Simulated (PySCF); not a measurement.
# C7H12O: results and run times by method

C7H12O (SMILES CC1(C)CCCC1=O) has 20 atoms, and is taken here as neutral and with spin multiplicity 1. An NMR calculation at the PBE0/pcSseg-1 level (196 basis functions) needed 49 s in PySCF, on 1 thread of an Arm Neoverse V2.

Neighbour distances: C–O 1.20 Å, C–C 1.51 to 1.53 Å, C–H 1.09 Å. NMR calculations, run with PySCF 2.14.0 (with in-house routines). Settings: pcSseg-1 (196 functions); density fitting. Each one ran with 1 thread of an Arm Neoverse V2.
- BLYP: 38 s; mean C shielding 114.0 ppm, mean H shielding 30.24 ppm, HOMO–LUMO gap 3.88 eV
- PBE0 (also field gradients): 49 s; mean C shielding 125.0 ppm, mean H shielding 30.19 ppm, HOMO–LUMO gap 6.49 eV

No ratio is drawn from the two times, since the runs differ in settings.

Times are wall-clock times, each measured once on a shared host, where other jobs can slow it. The results hold for the settings shown, and need not be converged.
